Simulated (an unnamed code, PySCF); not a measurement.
# Timings for C5H5BF2: r²SCAN and more

C5H5BF2 (SMILES FBC1=CCC(F)=C1) has 13 atoms, and is taken here as neutral and with spin multiplicity 1.

Neighbour distances include: C–F 1.34 Å, B–F 1.32 Å, C–C 1.34 to 1.49 Å, B–C 1.55 Å. Single points, run with the unnamed code. Each run used 4 threads of an Arm Neoverse V1.
- r²SCAN-D4 (def2-SVP, 137 functions; no search from other starts): 1.8 s; energy −417.56117 hartree
- HF (STO-3G, 45 functions): 0.18 s; energy −410.39859 hartree

No ratio is drawn from the two times, since the runs differ in settings.

Neighbour distances include: C–F 1.34 Å, B–F 1.32 Å, C–C 1.34 to 1.49 Å, B–C 1.55 Å. NMR calculation, computed with PySCF 2.14.0 (with in-house routines). Settings: pcSseg-1 (161 functions); density fitting; PBE0. Result: mean C shielding 56.9 ppm, mean H shielding 26.63 ppm, HOMO–LUMO gap 4.94 eV.

The r²SCAN-D4/def2-SVP run was launched with `dft run input.yaml --threads 4 --pin off --max-ram 7830MiB --events-out events.jsonl --progress --plain --runs-dir runs`.

Each time is the wall time of a single run on a shared host, where other jobs can slow it. The unnamed code was a development build of December 2026, and later builds may differ in speed. Unless noted, its times include a search for a lower state from other starts. Results belong to these settings; their convergence is not shown here.
